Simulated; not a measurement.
# Al48SiN46: results and run times by method

The system is a supercell of composition Al48SiN46. A run at the HSE06 level (95 atoms, 1×1×1 shifted k mesh) finished in 11 s, on one NVIDIA H100 GPU and 4 threads of an AMD EPYC 7R13 (Zen 3), building on an earlier run. Every run below took under a minute.

Cell: 95 atoms, edges of 10.842, 10.842 and 10.035 Å, angles of 90°, 90° and 120°, 10.75 Å³ per atom. Single points with forces, computed with an electronic-structure code. Settings: a 1×1×1 shifted k mesh; no spin polarisation. Hardware for each run: one NVIDIA H100 GPU and 4 threads of an AMD EPYC 7R13 (Zen 3).

| Method | Basis | Gap (eV) | Largest force (eV/Å) | Wall time | Notes |
| --- | --- | --- | --- | --- | --- |
| PBE | PAW (an earlier set), 420 eV | 1.74 | 0.006 | 3.4 s | started from an earlier run |
| r²SCAN | PAW (an earlier set), 500 eV | 2.02 | 0.249 | 3.0 s |  |
| HSE06 | PAW (an earlier set), 420 eV | 2.59 | 0.316 | 11 s | started from an earlier run; also populations and analysis of states |

No ratio to PBE is drawn for r²SCAN or HSE06, since the runs differ in settings. The gap is 0.85 eV wider with HSE06 than with PBE.

Each time is the wall time of a single run on a host shared with other jobs, which makes it rough. Other jobs may have used the GPU too. The program was a development build of December 2026, and later builds may differ in speed. Gaps lie between the cell's highest filled and lowest empty level on the k mesh. The results hold for the settings shown, and need not be converged.
